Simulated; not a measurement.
# What PBE and PBE0 cost for C26H16F6

C26H16F6 (SMILES FC(F)(F)c1ccc(-c2ccc(-c3ccc(-c4ccc(C(F)(F)F)cc4)cc3)cc2)cc1) has 48 atoms, and is taken here as neutral and with spin multiplicity 3, which need not be its ground state. A run at the PBE0-D4/def2-TZVP level (1088 basis functions) took 27 s, on one NVIDIA H100 GPU and 2 threads of an AMD EPYC 7R13 (Zen 3).

Neighbour distances: C–F 1.34 to 1.35 Å, C–C 1.39 to 1.50 Å, C–H 1.09 Å. Single points, computed with an electronic-structure code. Settings: def2-TZVP (1088 functions); unrestricted; no search from other starts; density fitting. Hardware for each run: one NVIDIA H100 GPU and 2 threads of an AMD EPYC 7R13 (Zen 3).
- PBE-D4 (started from an earlier run): 12 s; energy −1598.26930 hartree
- PBE0-D4: 27 s; energy −1598.32556 hartree

No cost ratio is given, since the runs differ in settings.

The PBE0-D4 run was launched with `dft run in.yaml --threads 2 --pin off --events-out ev --progress --plain --max-ram 32768MiB --backend cuda --devices 0, --max-vram 18GiB`.

Times are wall-clock times, each measured once on a shared host, where other jobs can slow it. Other jobs may have used the GPU too. The program was a development build of December 2026, and later builds may differ in speed. The results hold for the settings shown, and need not be converged.
